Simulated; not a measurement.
# The cost of calculations on In2H4O2F2

In2H4O2F2 has 10 atoms, and is taken here as neutral and with spin multiplicity 1. A run at the CCSD(T)/def2-SVP level (128 basis functions) needed 32 s, on 4 threads of an Arm Neoverse V2. Every run below took under a minute.

Neighbour distances include: In–In 3.27 Å, In–F 1.95 Å, In–O 2.14 Å, In–H 1.69 Å. Single points, computed with an electronic-structure code. Settings: core potential. Hardware for each run: 4 threads of an Arm Neoverse V2.

| Method | Basis | Energy (hartree) | Correlation energy (hartree) | HOMO–LUMO gap (eV) | Dipole (D) | Wall time | Notes |
| --- | --- | --- | --- | --- | --- | --- | --- |
| BLYP-D4 | def2-TZVPP (280 functions) | −733.01042 | – | 5.34 | – | 3.3 s |  |
| revPBE-D4 | def2-TZVPP (280 functions) | −733.11511 | – | 5.45 | – | 3.0 s |  |
| B97M-V | def2-TZVPP (280 functions) | −733.01621 | – | 6.01 | – | 14 s |  |
| r²SCAN-D4 | def2-TZVPP (280 functions) | −733.12057 | – | 6.13 | 3.30 | 8.0 s | also forces |
| B3LYP-D3(BJ) | def2-TZVPP (280 functions) | −733.27304 | – | – | – | 5.5 s |  |
| HSE06-D4 | def2-TZVPP (280 functions) | −732.75566 | – | 7.15 | – | 6.0 s |  |
| PBE0-D4 | def2-TZVPP (280 functions) | −732.77403 | – | 7.92 | – | 5.5 s |  |
| B2PLYP | def2-TZVPP (280 functions) | −732.49899 | – | – | – | 12 s | 12 frozen orbitals |
| MP2 | def2-TZVPP (280 functions) | −731.24205 | −1.57712 | – | – | 7.5 s | 12 frozen orbitals |
| RPA@PBE | def2-TZVPP (280 functions) | −731.87573 | −2.32273 | – | – | 15 s | 12 frozen orbitals |
| CCSD(T) | def2-SVP (128 functions) | −730.19168 | −0.99053 | – | – | 32 s | 12 frozen orbitals |

On like hardware and at like settings, B2PLYP/def2-TZVPP took about 3.5 times as long as BLYP-D4/def2-TZVPP, MP2/def2-TZVPP about 2.3 times and RPA@PBE/def2-TZVPP about 4.5 times. No ratio to BLYP-D4/def2-TZVPP is drawn for r²SCAN-D4/def2-TZVPP or CCSD(T)/def2-SVP, since the runs differ in settings.

The CCSD(T)/def2-SVP run was launched with `dft run in.yaml --threads 4 --pin off --events-out ev --progress --plain --max-ram 11315MiB`.

Times are wall-clock times, each measured once on a shared host, where other jobs can slow it. The times of the program are those of a development build of December 2026. Unless noted, its times include a search for a lower state from other starts. The results hold for the settings shown, and need not be converged.
